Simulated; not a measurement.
MgSiH2F2: results and run times by method

MgSiH2F2 has 6 atoms, and is taken here as neutral and with spin multiplicity 1. A run at the CCSD(T)/def2-TZVPP level (164 basis functions) took 57 s, on 2 threads of an Arm Neoverse V2.

Neighbour distances: Mg–Si 2.58 Å, Si–F 1.62 Å, Mg–F 1.75 Å, Si–H 1.49 Å. Single points, run with an electronic-structure code. Settings: def2-TZVPP (164 functions). Each one ran with 2 threads of an Arm Neoverse V2.

Method     Energy (hartree)  Correlation energy (hartree)  HOMO–LUMO gap (eV)  Wall time  Notes
PBE-D4     −690.21524        –                             –                   1.5 s
r²SCAN-D4  −690.54296        –                             –                   4.0 s
B3LYP-D4   −690.73134        –                             –                   2.7 s
PBE0-D4    −690.26027        –                             6.12                2.1 s
ωB97M-V    −690.59477        –                             –                   8.5 s
CCSD(T)    −689.67504        −0.86732                      –                   57 s       8 frozen orbitals

At the same numerical settings on the same kind of machine, r²SCAN-D4 took about 2.6 times as long as PBE-D4, ωB97M-V about 5.7 times and CCSD(T) about 38 times.

The CCSD(T) run was launched with:
    dft run in.yaml --threads 2 --pin off --events-out ev --progress --plain --max-ram 4352MiB

Each time is the wall time of a single run on a host shared with other jobs, which makes it rough. The times of the program are those of a development build of December 2026. Unless noted, its times include a search for a lower state from other starts. Results belong to these settings; their convergence is not shown here.
